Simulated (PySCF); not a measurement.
# LiH2OF: results and run times by method

LiH2OF has 5 atoms, and is taken here as neutral and with spin multiplicity 1. An NMR calculation at the PBE0/aug-pcSseg-2 level (180 basis functions) took 9.9 s in PySCF, on 1 thread of an Arm Neoverse V2. Every run below took under a minute.

Neighbour distances: Li–F 1.60 Å, Li–O 1.93 Å, O–H 0.96 Å. NMR calculation with field gradients, computed with PySCF 2.14.0 (with in-house routines). Settings: aug-pcSseg-2 (180 functions); density fitting. PBE0 took 9.9 s on 1 thread of an Arm Neoverse V2. Result: mean H shielding 29.39 ppm, HOMO–LUMO gap 5.78 eV.

Another geometry was used too. Neighbour distances: Li–F 1.59 Å, Li–O 1.93 Å, O–H 0.96 Å. TDDFT calculation with polarisability, run with PySCF 2.14.0 (with in-house routines). Settings: def2-TZVPD (115 functions); density fitting. CAM-B3LYP (6 singlets and 2 triplets) took 6.3 s on 1 thread of an Intel Xeon at 2.7 GHz. Result: lowest singlet excitation 5.77 eV, HOMO–LUMO gap 8.01 eV.

Each time is the wall time of a single run on a host shared with other jobs, which makes it rough. Results belong to these settings; their convergence is not shown here.
